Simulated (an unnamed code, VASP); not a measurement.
# LaRu2Al2B at 2 levels of theory: results, times and hardware

The system is a periodic cell of composition LaRu2Al2B. A run at the r²SCAN level (24 atoms, 4×4×4 shifted k mesh) needed 12 s in the unnamed code, on 8 threads of an Arm Neoverse V1.

Cell: 24 atoms, space group P4/mmm, edges of 8.231 Å, angles of 92.8°, 118.4° and 118.4°, 16.80 Å³ per atom. Single point with forces and stress, computed with the unnamed code. Settings: plane waves to 500 eV with PAW; a 4×4×4 shifted k mesh; no spin polarisation. r²SCAN took 12 s on 8 threads of an Arm Neoverse V1. Result: no gap, pressure 0.0 GPa.

Another cell: 24 atoms, space group P4/mmm, edges of 8.165 Å, angles of 93°, 118.3° and 118.3°, 16.42 Å³ per atom. Single point with forces and stress, run with VASP 6.6.1. Settings: plane waves to 500 eV with PAW (Al, B, La, Ru_pv); a 4×4×4 shifted k mesh; no spin polarisation; PBEsol with 1 MPI rank on an Intel Xeon. Result: no gap, pressure 0.1 GPa, largest force 0.017 eV/Å.

The r²SCAN run was launched with `dft run input.yaml --threads 8 --pin off --max-ram 14336MiB --backend cpu --events-out ev --progress --plain --runs-dir out`.

Each time is the wall time of a single run on a host shared with other jobs, which makes it rough. The unnamed code was a development build of December 2026, and later builds may differ in speed. Results belong to these settings; their convergence is not shown here.
